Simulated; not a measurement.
# The cost of calculations on C26H20N2

C26H20N2 has 48 atoms, and is taken here with a charge of +1 and with spin multiplicity 2. A run at the PBE0-D4/def2-TZVP level (988 basis functions) needed 14 s, on one NVIDIA H100 GPU and 2 threads of an AMD EPYC 7R13 (Zen 3). Every run below took under a minute.

Neighbour distances: C–N 1.33 to 1.35 Å, C–C 1.37 to 1.51 Å, C–H 1.10 to 1.11 Å. Single points, computed with an electronic-structure code. Settings: def2-TZVP (988 functions); unrestricted; no search from other starts; density fitting. Each run used one NVIDIA H100 GPU and 2 threads of an AMD EPYC 7R13 (Zen 3).

| Method | Energy (hartree) | Wall time | Notes |
| --- | --- | --- | --- |
| PBE-D4 | −1111.12495 | 31 s | started from an earlier run |
| BHLYP-D4 | −1111.84886 | 22 s | started from an earlier run |
| PBE0-D4 | −1111.19538 | 14 s |  |

No ratio to PBE-D4 is drawn for BHLYP-D4 or PBE0-D4, because of different settings or a start from an earlier run.

The PBE0-D4 run was launched with `dft run in.yaml --threads 2 --pin off --events-out ev --progress --plain --max-ram 20480MiB --backend cuda --devices 0, --max-vram 18GiB`.

Each time is the wall time of a single run on a host shared with other jobs, which makes it rough. Other jobs may have used the GPU too. The times of the program are those of a development build of December 2026. The results hold for the settings shown, and need not be converged.
